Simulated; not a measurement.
The cost of calculations on CH3Br3Hf

CH3Br3Hf (SMILES [CH3][Hf]([Br])([Br])[Br]) has 8 atoms, and is taken here as neutral and with spin multiplicity 1. A run at the CCSD(T)/def2-SVP level (157 basis functions) took 82 s, on 4 threads of an Arm Neoverse V2.

Neighbour distances: Hf–Br 2.48 Å, Hf–C 2.17 Å, C–H 1.10 Å. Single points, run with an electronic-structure code. Settings: core potential. Hardware for each run: 4 threads of an Arm Neoverse V2.

Method      Basis                       Energy (hartree)  Correlation energy (hartree)  HOMO–LUMO gap (eV)  Dipole (D)  Wall time  Notes
BLYP-D4     def2-TZVPP (273 functions)  −7810.70659       –                             4.43                –           5.5 s
revPBE-D4   def2-TZVPP (273 functions)  −7810.05034       –                             4.47                –           5.5 s
B97M-V      def2-TZVPP (273 functions)  −7809.29033       –                             5.08                –           29 s
r²SCAN-D4   def2-TZVPP (273 functions)  −7810.62552       –                             4.95                1.19        15 s       also forces
HSE06-D4    def2-TZVPP (273 functions)  −7809.72557       –                             5.83                –           11 s
PBE0-D4     def2-TZVPP (273 functions)  −7809.71601       –                             6.61                –           11 s
r²SCAN0-D4  def2-TZVPP (273 functions)  −7810.57571       –                             6.95                –           18 s
B2PLYP      def2-TZVPP (273 functions)  −7809.37514       –                             –                   –           17 s       28 frozen orbitals
MP2         def2-TZVPP (273 functions)  −7805.94460       −1.32053                      –                   –           10 s       28 frozen orbitals
RPA@PBE     def2-TZVPP (273 functions)  −7806.52565       −1.98391                      –                   –           15 s       28 frozen orbitals
CCSD(T)     def2-SVP (157 functions)    −7804.71256       −1.09980                      –                   –           82 s       28 frozen orbitals

With matching settings and hardware, B2PLYP/def2-TZVPP took about 3.1 times as long as BLYP-D4/def2-TZVPP, MP2/def2-TZVPP about 1.8 times and RPA@PBE/def2-TZVPP about 2.7 times. No ratio to BLYP-D4/def2-TZVPP is drawn for r²SCAN-D4/def2-TZVPP or CCSD(T)/def2-SVP, since the runs differ in settings.

The CCSD(T)/def2-SVP run was launched with:
    dft run in.yaml --threads 4 --pin off --events-out ev --progress --plain --max-ram 10444MiB

Times are wall-clock times, each measured once on a shared host, where other jobs can slow it. The times of the program are those of a development build of December 2026. Unless noted, its times include a search for a lower state from other starts. Results belong to these settings; their convergence is not shown here.
